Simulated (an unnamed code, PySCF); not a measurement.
# How long does PBE0 take for C4H6Cl2O?

C4H6Cl2O (SMILES ClC(Cl)C1COC1) has 13 atoms, and is taken here as neutral and with spin multiplicity 1. An NMR calculation at the PBE0/pcSseg-1 level (163 basis functions) took 39 s in PySCF, on 1 thread of an Intel Xeon Platinum 8259CL (Cascade Lake).

Neighbour distances: C–Cl 1.78 Å, C–O 1.43 Å, C–C 1.51 to 1.54 Å, C–H 1.09 Å. NMR calculations, run with PySCF 2.14.0 (with in-house routines). Settings: density fitting.

| Method | Basis | Mean C shielding (ppm) | Mean H shielding (ppm) | HOMO–LUMO gap (eV) | Wall time | Hardware | Notes |
| --- | --- | --- | --- | --- | --- | --- | --- |
| revPBE | def2-SVP (136 functions) | 121.8 | 27.27 | 5.17 | 14 s | 1 thread, Intel Xeon 6975P-C (Granite Rapids) |  |
| PBE0 | pcSseg-1 (163 functions) | 113.8 | 27.00 | 7.50 | 39 s | 1 thread, Intel Xeon Platinum 8259CL (Cascade Lake) | also field gradients and fields on a grid |

No ratio is drawn from the two times, since the runs differ in hardware and settings.

Neighbour distances: C–Cl 1.78 Å, C–O 1.43 Å, C–C 1.51 to 1.54 Å, C–H 1.09 Å. Single point, run with the unnamed code. Settings: def2-SVP (136 functions); no search from other starts. r²SCAN-D4 result: energy −1150.96516 hartree.

The r²SCAN-D4/def2-SVP run was launched with `dft run input.yaml --threads 4 --pin off --max-ram 7830MiB --events-out events.jsonl --progress --plain --runs-dir runs`.

Times are wall-clock times, each measured once on a host shared with other jobs, which makes it rough. Results belong to these settings; their convergence is not shown here.
